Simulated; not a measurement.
How long does CCSD(T) take for C2H6SSi2?

C2H6SSi2 (SMILES [SiH3]C#CS[SiH3]) has 11 atoms, and is taken here as neutral and with spin multiplicity 1. A run at the CCSD(T)/def2-TZVPP level (272 basis functions) finished in 2.6 min, on 4 threads of an Arm Neoverse V2.

Neighbour distances include: Si–S 2.16 Å, C–S 1.68 Å, Si–C 1.82 Å, C–C 1.21 Å. Single points, run with an electronic-structure code. Each one ran with 4 threads of an Arm Neoverse V2.

Method     Basis                       Energy (hartree)  Correlation energy (hartree)  HOMO–LUMO gap (eV)  Dipole (D)  Wall time  Notes
PBE-D4     def2-TZVPP (272 functions)  −1056.43816       –                             4.32                1.41        2.8 s      also forces
r²SCAN-D4  def2-TZVPP (272 functions)  −1056.88422       –                             4.77                1.47        6.0 s      also forces
B3LYP-D4   def2-TZVPP (272 functions)  −1057.09507       –                             5.90                1.42        6.0 s      also forces
PBE0-D4    def2-TZVPP (272 functions)  −1056.53408       –                             6.30                –           3.7 s
ωB97X-V    def2-TZVPP (272 functions)  −1056.83397       –                             10.61               –           9.5 s
B2PLYP     def2-TZVPP (272 functions)  −1056.57402       –                             –                   –           6.5 s      17 frozen orbitals
MP2        def2-QZVPP (504 functions)  −1055.46164       −0.77735                      –                   –           24 s       17 frozen orbitals
CCSD(T)    def2-TZVPP (272 functions)  −1055.47001       −0.81795                      –                   –           2.6 min    17 frozen orbitals

On like hardware and at like settings, r²SCAN-D4/def2-TZVPP took about 2.1 times as long as PBE-D4/def2-TZVPP, and B3LYP-D4/def2-TZVPP about 2.1 times. No ratio to PBE-D4/def2-TZVPP is drawn for the other higher levels, since the runs differ in settings.

The CCSD(T)/def2-TZVPP run was launched with:
    dft run in.yaml --threads 4 --pin off --events-out ev --progress --plain --max-ram 10444MiB

Each time is the wall time of a single run on a host shared with other jobs, which makes it rough. The times of the program are those of a development build of December 2026. Unless noted, its times include a search for a lower state from other starts. The results hold for the settings shown, and need not be converged.
